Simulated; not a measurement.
# C4H7AlFN at 4 levels of theory: results, times and hardware

C4H7AlFN (SMILES [F][AlH][N]1C=CCC1) has 14 atoms, and is taken here as neutral and with spin multiplicity 1. A run at the CCSD(T)/def2-SVP level (137 basis functions) took 20 s, on 4 threads of an Arm Neoverse V1.

Neighbour distances include: Al–F 1.67 Å, Al–N 1.78 Å, C–N 1.40 to 1.49 Å, C–C 1.34 to 1.56 Å. Single points, computed with an electronic-structure code. Each run used 4 threads of an Arm Neoverse V1.

| Method | Basis | Energy (hartree) | Correlation energy (hartree) | HOMO–LUMO gap (eV) | Dipole (D) | Wall time | Notes |
| --- | --- | --- | --- | --- | --- | --- | --- |
| PBE0 | def2-SVPD (203 functions) | −552.99404 | – | 5.01 | 2.10 | 5.1 s | also forces |
| MP2 | def2-TZVPP (326 functions) | −552.75286 | −1.18631 | – | – | 7.5 s | 11 frozen orbitals |
| CCSD(T) | def2-SVP (137 functions) | −552.15526 | −1.03430 | – | – | 20 s | 11 frozen orbitals |

No ratio to PBE0/def2-SVPD is drawn for MP2/def2-TZVPP or CCSD(T)/def2-SVP, since the runs differ in settings.

Another geometry was used too. Neighbour distances include: Al–F 1.65 Å, Al–N 1.80 Å, C–N 1.40 to 1.48 Å, C–C 1.33 to 1.54 Å. Single point, run with an electronic-structure code. Settings: def2-SVP (137 functions); no search from other starts. r²SCAN-D4 took 1.9 s on 4 threads of an Arm Neoverse V1. Result: energy −553.23266 hartree.

The CCSD(T)/def2-SVP run was launched with `dft run input.yaml --threads 4 --pin off --max-ram 7830MiB --events-out events.jsonl --progress --plain --runs-dir runs`.

Times are wall-clock times, each measured once on a host shared with other jobs, which makes it rough. The times of the program are those of a development build of December 2026. Unless noted, its times include a search for a lower state from other starts. The results hold for the settings shown, and need not be converged.
